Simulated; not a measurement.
The cost of calculations on C2H6AlI

C2H6AlI (SMILES [CH2]1C[I+][AlH2-]1) has 10 atoms, and is taken here as neutral and with spin multiplicity 1. A run at the r²SCAN-D4/def2-SVP level (102 basis functions) needed 2.5 s, on 2 threads of an Arm Neoverse V1. Every run below took under ten seconds.

Neighbour distances include: Al–I 2.79 Å, C–I 2.21 Å, Al–C 2.03 Å, C–C 1.52 Å. Single points, run with an electronic-structure code. Each run used 2 threads of an Arm Neoverse V1.

Method     Basis                     Energy (hartree)  Wall time  Notes
r²SCAN-D4  def2-SVP (102 functions)  −619.83452        2.5 s      no search from other starts; core potential
HF         STO-3G (52 functions)     −7168.01525       0.44 s

No ratio is drawn from the two times, since the runs differ in settings.

The r²SCAN-D4/def2-SVP run was launched with:
    dft run input.yaml --threads 2 --pin off --max-ram 4350MiB --events-out events.jsonl --progress --plain --runs-dir runs

Times are wall-clock times, each measured once on a host shared with other jobs, which makes it rough. The times of the program are those of a development build of December 2026. Unless noted, its times include a search for a lower state from other starts. The results hold for the settings shown, and need not be converged.
